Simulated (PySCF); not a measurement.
# What r²SCAN and ωB97X cost for C2H4CuF2O

C2H4CuF2O has 10 atoms, and is taken here with a charge of +1 and with spin multiplicity 1. A run at the ωB97X-D3(BJ)/def2-TZVP level (224 basis functions) needed 20 s in PySCF, on 1 thread of an Arm Neoverse V1. Every run below took under a minute.

Neighbour distances include: Cu–O 1.93 Å, C–F 1.33 to 1.36 Å, C–O 1.43 Å, C–C 1.52 Å. Single points, computed with PySCF 2.14.0 (with in-house routines). Settings: density fitting. Each run used 1 thread of an Arm Neoverse V1.

| Method | Basis | Energy (hartree) | HOMO–LUMO gap (eV) | Wall time |
| --- | --- | --- | --- | --- |
| r²SCAN-D3(BJ) | def2-SV(P) (102 functions) | −1993.07385 | 2.81 | 14 s |
| ωB97X-D3(BJ) | def2-TZVP (224 functions) | −1993.96899 | 10.14 | 20 s |

No cost ratio is given, since the runs differ in settings.

Times are wall-clock times, each measured once on a host shared with other jobs, which makes it rough. Results belong to these settings; their convergence is not shown here.
